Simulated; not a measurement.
# The cost of calculations on InSiNH4ClF

InSiNH4ClF (SMILES N[SiH2][In]([F])[Cl]) has 9 atoms, and is taken here as neutral and with spin multiplicity 1. A run at the CCSD(T)/def2-SVP level (110 basis functions) finished in 18 s, on 2 threads of an Intel Xeon Platinum 8375C (Ice Lake). Every run below took under a minute.

Neighbour distances include: In–Cl 2.38 Å, In–Si 2.61 Å, In–F 1.98 Å, Si–N 1.73 Å. Single points, run with an electronic-structure code. Settings: core potential. Each one ran with 2 threads of an Intel Xeon Platinum 8375C (Ice Lake).

| Method | Basis | Energy (hartree) | Correlation energy (hartree) | Wall time | Notes |
| --- | --- | --- | --- | --- | --- |
| MP2 | def2-TZVPP (252 functions) | −1095.13472 | −1.05474 | 12 s | 16 frozen orbitals |
| CCSD(T) | def2-SVP (110 functions) | −1094.34119 | −0.72917 | 18 s | 16 frozen orbitals |

No cost ratio is given, since the runs differ in settings.

Another geometry was used too. Neighbour distances include: In–Cl 2.36 Å, In–Si 2.63 Å, In–F 2.08 Å, Si–N 1.70 Å. Single point, run with an electronic-structure code. Settings: def2-SVP (110 functions); no search from other starts; core potential. r²SCAN-D4 took 2.0 s on 2 threads of an Intel Xeon Platinum 8375C (Ice Lake). Result: energy −1096.51685 hartree, HOMO–LUMO gap 4.12 eV.

The CCSD(T)/def2-SVP run was launched with `dft run input.yaml --threads 2 --pin off --max-ram 4350MiB --events-out events.jsonl --progress --plain --runs-dir runs`.

Times are wall-clock times, each measured once on a host shared with other jobs, which makes it rough. The times of the program are those of a development build of December 2026. Unless noted, its times include a search for a lower state from other starts. Results belong to these settings; their convergence is not shown here.
